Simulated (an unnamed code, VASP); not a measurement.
# The cost of calculations on Mg32HO31

The system is a supercell of composition Mg32HO31 with a charge of −1 per cell. A run at the HSE06 level (64 atoms, 1×1×1 shifted k mesh) needed 14 min in VASP, with 1 MPI rank on an Intel Xeon 6975P-C (Granite Rapids).

Cell: 64 atoms, edges of 8.429 Å, angles of 90°, 9.36 Å³ per atom. Single points with forces and stress, run with VASP 6.6.1. Settings: plane waves to 520 eV with PAW (H, Mg, O); a 1×1×1 shifted k mesh; no spin polarisation; symmetry off. Hardware for each run: 1 MPI rank on an Intel Xeon 6975P-C (Granite Rapids).
- PBEsol: 2.5 min; largest force 0.020 eV/Å
- HSE06 (PRECFOCK = Fast): 14 min; largest force 0.109 eV/Å

With matching settings and hardware, HSE06 took about 5.5 times as long as PBEsol. The time of HSE06 includes a first step with PBE, which took 2.9 min.

The cell is the same as above. Single point with forces, populations and analysis of states, run with the unnamed code. Settings: plane waves to 420 eV with PAW; a 1×1×1 shifted k mesh; no spin polarisation; symmetry off. HSE06 result: gap 2.79 eV, largest force 0.121 eV/Å.

Each step of the HSE06 (VASP) run was launched with `mpirun -np 1 vasp_std > vasp.out`.

Times are wall-clock times, each measured once on a host shared with other jobs, which makes it rough. Gaps lie between the cell's highest filled and lowest empty level on the k mesh. The 1×1×1 mesh is coarse, and a denser one would cost more. Results belong to these settings; their convergence is not shown here.
